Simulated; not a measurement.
# Timings for NaSi53O108: PBEsol and HSE06

The system is a supercell of composition NaSi53O108 with a charge of −2 per cell. A run at the HSE06 level (162 atoms, 1×1×1 shifted k mesh) took 4.1 min, on one NVIDIA GB200 GPU and 8 threads of an Arm Neoverse V2.

Cell: 162 atoms, edges of 14.852, 14.852 and 10.886 Å, angles of 90°, 90° and 120°, 12.84 Å³ per atom. Single point with forces, populations and analysis of states, run with an electronic-structure code. Settings: plane waves to 420 eV with PAW; a 1×1×1 shifted k mesh; spin-polarised; symmetry off. HSE06 took 4.1 min on one NVIDIA GB200 GPU and 8 threads of an Arm Neoverse V2. Result: gap 0.43 eV, largest force 0.669 eV/Å, net moment 1.00 μB.

The forces show that the atoms are well away from equilibrium.

Starting cell: 162 atoms, edges of 14.852, 14.852 and 10.886 Å, angles of 90°, 90° and 120°, 12.84 Å³ per atom. Its atoms' positions may differ from those above. Relaxation of the atoms, computed with an electronic-structure code. Further output: populations. Settings: plane waves to 420 eV with PAW; a 1×1×1 shifted k mesh; spin-polarised; symmetry off. PBEsol took 22 s on one NVIDIA GB200 GPU and 8 threads of an Arm Neoverse V2. Result: gap 0.11 eV, net moment 1.00 μB.

The HSE06 run was launched with `dft run in.yaml --threads 8 --pin off --max-ram 118750MiB --runs-dir r --events-out ev --progress --plain --backend cuda --devices 0, --max-vram 170GiB`.

Each time is the wall time of a single run on a shared host, where other jobs can slow it. Other jobs may have used the GPU too. The program was a development build of December 2026, and later builds may differ in speed. With spin, its times can include a search for a lower state. Gaps lie between the cell's highest filled and lowest empty level on the k mesh. The results hold for the settings shown, and need not be converged.
